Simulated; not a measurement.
How long does CCSD(T) take for BH3SO2F2?

BH3SO2F2 has 9 atoms, and is taken here as neutral and with spin multiplicity 1. A run at the CCSD(T)/def2-TZVPP level (239 basis functions) took 55 s, on 8 threads of an Intel Xeon Platinum 8488C (Sapphire Rapids). Every run below took under a minute.

Neighbour distances include: O–O 1.42 Å, B–F 1.32 Å, B–O 1.37 Å, S–H 1.34 Å. No bond of normal length joins BHO2F2 and H2S, which come within 2.66 Å. The geometry need not be a minimum. Single points, computed with an electronic-structure code. Hardware for each run: 8 threads of an Intel Xeon Platinum 8488C (Sapphire Rapids).

Method     Basis                       Energy (hartree)  Correlation energy (hartree)  HOMO–LUMO gap (eV)  Wall time  Notes
BLYP-D4    def2-TZVPP (239 functions)  −775.20389        –                             –                   0.75 s
PBE-D4     def2-TZVPP (239 functions)  −774.68599        –                             –                   0.75 s
B97M-V     def2-TZVPP (239 functions)  −775.02743        –                             –                   1.9 s
r²SCAN-D4  def2-TZVPP (239 functions)  −775.04010        –                             –                   1.2 s
HF         STO-3G (37 functions)       −763.13971        –                             –                   0.10 s
B3LYP-D4   def2-TZVPP (239 functions)  −775.26923        –                             –                   1.1 s
PBE0-D4    def2-TZVPP (239 functions)  −774.71442        –                             7.68                1.1 s
ωB97M-V    def2-TZVPP (239 functions)  −775.11414        –                             –                   2.4 s
PBE-QIDH   def2-TZVPP (239 functions)  −774.57546        –                             –                   2.3 s      10 frozen orbitals
MP2        def2-QZVPP (445 functions)  −774.21263        −1.36741                      –                   7.0 s      10 frozen orbitals
RPA@PBE    def2-TZVPP (239 functions)  −774.68517        −1.94358                      –                   2.0 s      10 frozen orbitals
CCSD(T)    def2-TZVPP (239 functions)  −774.14887        −1.33174                      –                   55 s       10 frozen orbitals

On like hardware and at like settings, PBE-QIDH/def2-TZVPP took about 1.2 times as long as B97M-V/def2-TZVPP, RPA@PBE/def2-TZVPP about 1.1 times and CCSD(T)/def2-TZVPP about 29 times. No ratio to B97M-V/def2-TZVPP is drawn for MP2/def2-QZVPP, since the runs differ in settings.

The CCSD(T)/def2-TZVPP run was launched with:
    dft run in.yaml --threads 8 --pin off --events-out ev --progress --plain --max-ram 19148MiB

Each time is the wall time of a single run on a host shared with other jobs, which makes it rough. The program was a development build of December 2026, and later builds may differ in speed. Unless noted, its times include a search for a lower state from other starts. Results belong to these settings; their convergence is not shown here.
